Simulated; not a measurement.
# K3BeF5 at 2 levels of theory: results, times and hardware

The system is a crystal of composition K3BeF5. A run at the r²SCAN level (18 atoms, 5×5×5 k mesh) finished in 83 s, on 1 thread of an Arm Neoverse V1.

Cell: 18 atoms, space group I4/mcm, edges of 7.323 Å, angles of 122.2°, 122.2° and 86.2°, 14.87 Å³ per atom. Single points with forces and stress, computed with an electronic-structure code. Settings: no spin polarisation.
- PBE (plane waves to 420 eV with PAW; 4×4×4 mesh): 33 s on 1 thread of an Intel Xeon at 2.5 GHz (Skylake/Cascade Lake); gap 6.60 eV, pressure 2.9 GPa, largest force 0.079 eV/Å
- r²SCAN (plane waves to 500 eV with PAW; 5×5×5 mesh; also populations and field gradients): 83 s on 1 thread of an Arm Neoverse V1; gap 7.36 eV, pressure 0.0 GPa, largest force 0.114 eV/Å

No ratio is drawn from the two times, since the runs differ in hardware and settings.

The r²SCAN run was launched with `dft run input.yaml --threads 1 --pin off --max-ram 2560MiB --backend cpu --events-out ev --progress --plain --runs-dir out`.

Times are wall-clock times, each measured once on a host shared with other jobs, which makes it rough. The times of the program are those of a development build of December 2026. Gaps are read on the k mesh, which can miss the band edges. Results belong to these settings; their convergence is not shown here.
